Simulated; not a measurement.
Si2HOClF at 2 levels of theory: results, times and hardware

Si2HOClF has 6 atoms, and is taken here with a charge of +1 and with spin multiplicity 1. A run at the r²SCAN-D4/def2-SVP level (87 basis functions) needed 5.7 s, on 1 thread of an AMD EPYC (Zen 3). Every run below took under ten seconds.

Neighbour distances: Cl–F 1.71 Å, Si–O 1.54 to 1.74 Å, Si–H 1.48 Å. No bond of normal length joins ClF and Si2HO, which come within 2.82 Å. Single points, computed with an electronic-structure code. Each run used 1 thread of an AMD EPYC (Zen 3).

Method     Basis                    Energy (hartree)  HOMO–LUMO gap (eV)  Wall time  Notes
r²SCAN-D4  def2-SVP (87 functions)  −1213.83781       1.78                5.7 s      no search from other starts
HF         STO-3G (38 functions)    −1198.00749       –                   2.1 s

No cost ratio is given, since the runs differ in settings.

The r²SCAN-D4/def2-SVP run was launched with:
    dft run input.yaml --threads 1 --pin off --max-ram 2610MiB --events-out events.jsonl --progress --plain --runs-dir runs

Times are wall-clock times, each measured once on a shared host, where other jobs can slow it. The program was a development build of December 2026, and later builds may differ in speed. Unless noted, its times include a search for a lower state from other starts. Results belong to these settings; their convergence is not shown here.
